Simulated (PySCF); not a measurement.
# What LDA and PBE0 cost for C7H22Si3

C7H22Si3 (SMILES CC([SiH3])CC([SiH3])CC(C)[SiH3]) has 32 atoms, and is taken here as neutral and with spin multiplicity 1. An NMR calculation at the PBE0/6-31G* level (196 basis functions) took 59 s in PySCF, on 1 thread of an Arm Neoverse V2. Every run below took under five minutes.

Neighbour distances: Si–C 1.91 Å, C–C 1.53 to 1.54 Å, Si–H 1.46 to 1.47 Å, C–H 1.09 to 1.10 Å. NMR calculations, run with PySCF 2.14.0 (with in-house routines). Settings: 6-31G* (196 functions); density fitting. Hardware for each run: 1 thread of an Arm Neoverse V2.
- LDA: 60 s; mean C shielding 166.2 ppm, mean H shielding 29.26 ppm, HOMO–LUMO gap 6.57 eV
- PBE0: 59 s; mean C shielding 171.3 ppm, mean H shielding 29.91 ppm, HOMO–LUMO gap 8.87 eV

On like hardware and at like settings, PBE0 took about as long as LDA.

Times are wall-clock times, each measured once on a shared host, where other jobs can slow it. The results hold for the settings shown, and need not be converged.
